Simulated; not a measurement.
# The cost of calculations on Mn3Co

The system is a crystal of composition Mn3Co. A relaxation of cell and atoms at the r²SCAN level (4 atoms, 6×6×6 k mesh) needed 69 s, on 1 thread of a virtual AMD Turin (Zen 5). Every run below took under five minutes.

Starting cell: 4 atoms, space group Pm-3m, edges of 3.474 Å, angles of 90°, 10.48 Å³ per atom. Relaxations of cell and atoms, computed with an electronic-structure code.

| Method | Basis | k mesh | Relaxed volume (Å³/atom) | Gap (eV) | Net moment (μB) | Wall time | Hardware | Notes |
| --- | --- | --- | --- | --- | --- | --- | --- | --- |
| PBE | PAW, 420 eV | 14×14×14 | 10.57 | none | – | 41 s | 1 thread, Arm Neoverse V1 | no spin polarisation |
| r²SCAN | PAW, 500 eV | 6×6×6 | 10.76 | none | 3.52 | 69 s | 1 thread, virtual AMD Turin (Zen 5) | spin-polarised; also populations |

No ratio is drawn from the two times, since the runs differ in hardware and settings.

The r²SCAN run was launched with `dft run input.yaml --threads 1 --pin off --max-ram 3072MiB --backend cpu --events-out ev --progress --plain --runs-dir out`.

Each time is the wall time of a single run on a host shared with other jobs, which makes it rough. The times of the program are those of a development build of December 2026. Some runs may not have reached the lowest state. The results hold for the settings shown, and need not be converged.
